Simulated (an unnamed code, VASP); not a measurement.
Si63S: results and run times by method

The system is a supercell of composition Si63S with a charge of −1 per cell. A run at the HSE06 level (64 atoms, 1×1×1 shifted k mesh) needed 37 s in the unnamed code, on one NVIDIA GB300 GPU and 8 threads of an Arm Neoverse V2.

Cell: 64 atoms, edges of 10.866 Å, angles of 90°, 20.04 Å³ per atom. Single points with forces, populations and analysis of states, computed with the unnamed code. Settings: a 1×1×1 shifted k mesh; spin-polarised; symmetry off. Each one ran with one NVIDIA GB300 GPU and 8 threads of an Arm Neoverse V2.

Method  Basis        Gap (eV)  Largest force (eV/Å)  Net moment (μB)  Wall time
r²SCAN  PAW, 500 eV  0.08      0.139                 0.99             8.2 s
HSE06   PAW, 420 eV  –         0.128                 –                37 s

No ratio is drawn from the two times, since the runs differ in settings. At one k point in this cell, the results of HSE06 may be off.

The cell is the same as above. Single point with forces, stress and populations, computed with VASP 6.6.1. Settings: plane waves to 400 eV with PAW (S, Si); a 1×1×1 shifted k mesh; spin-polarised; symmetry off. PBEsol result: largest force 0.090 eV/Å.

The HSE06 run was launched with:
    dft run in.yaml --threads 8 --pin off --max-ram 118750MiB --runs-dir r --events-out ev --progress --plain --backend cuda --devices 0,

Each time is the wall time of a single run on a host shared with other jobs, which makes it rough. Other jobs may have used the GPU too. The unnamed code was a development build of December 2026, and later builds may differ in speed. With spin, its times can include a search for a lower state. Gaps lie between the cell's highest filled and lowest empty level on the k mesh. Results belong to these settings; their convergence is not shown here.
